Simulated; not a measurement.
# C7H10 at 2 levels of theory: results, times and hardware

C7H10 (SMILES C=C1CCCC1=C) has 17 atoms, and is taken here as neutral and with spin multiplicity 3, which need not be its ground state. A run at the PBE0-DH/6-31++G** level (186 basis functions) finished in 72 s, on 2 threads of an AMD EPYC 7R13 (Zen 3). Every run below took under five minutes.

Neighbour distances: C–C 1.33 to 1.53 Å, C–H 1.08 to 1.10 Å. Single points with forces, run with an electronic-structure code. Each run used 2 threads of an AMD EPYC 7R13 (Zen 3).

| Method | Basis | Energy (hartree) | Dipole (D) | Wall time | Notes |
| --- | --- | --- | --- | --- | --- |
| r²SCAN0 | STO-3G (45 functions) | −269.15198 | 0.27 | 4.5 s | restricted open-shell |
| PBE0-DH | 6-31++G** (186 functions) | −272.29099 | – | 72 s | 7 frozen orbitals; unrestricted |

No cost ratio is given, since the runs differ in settings.

The PBE0-DH/6-31++G** run was launched with `dft run in.yaml --threads 2 --pin off --events-out ev --progress --plain --max-ram 22528MiB --backend cpu`.

Each time is the wall time of a single run on a host shared with other jobs, which makes it rough. The times of the program are those of a development build of December 2026. Unless noted, its times include a search for a lower state from other starts. The results hold for the settings shown, and need not be converged.
